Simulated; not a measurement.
# CH7AlBeSi at 2 levels of theory: results, times and hardware

CH7AlBeSi has 11 atoms, and is taken here as neutral and with spin multiplicity 1. A run at the r²SCAN-D4/def2-SVP level (94 basis functions) needed 1.9 s, on 2 threads of an Arm Neoverse V1.

Neighbour distances include: Si–C 1.86 Å, Al–C 2.04 Å, Be–Si 2.20 Å, Be–Al 2.56 Å. Single points, computed with an electronic-structure code. Each run used 2 threads of an Arm Neoverse V1.

| Method | Basis | Energy (hartree) | Wall time | Notes |
| --- | --- | --- | --- | --- |
| r²SCAN-D4 | def2-SVP (94 functions) | −588.59595 | 1.9 s | no search from other starts |
| HF | STO-3G (35 functions) | −580.47961 | 0.14 s |  |

No cost ratio is given, since the runs differ in settings.

The r²SCAN-D4/def2-SVP run was launched with `dft run input.yaml --threads 2 --pin off --max-ram 4350MiB --events-out events.jsonl --progress --plain --runs-dir runs`.

Times are wall-clock times, each measured once on a shared host, where other jobs can slow it. The program was a development build of December 2026, and later builds may differ in speed. Unless noted, its times include a search for a lower state from other starts. The results hold for the settings shown, and need not be converged.
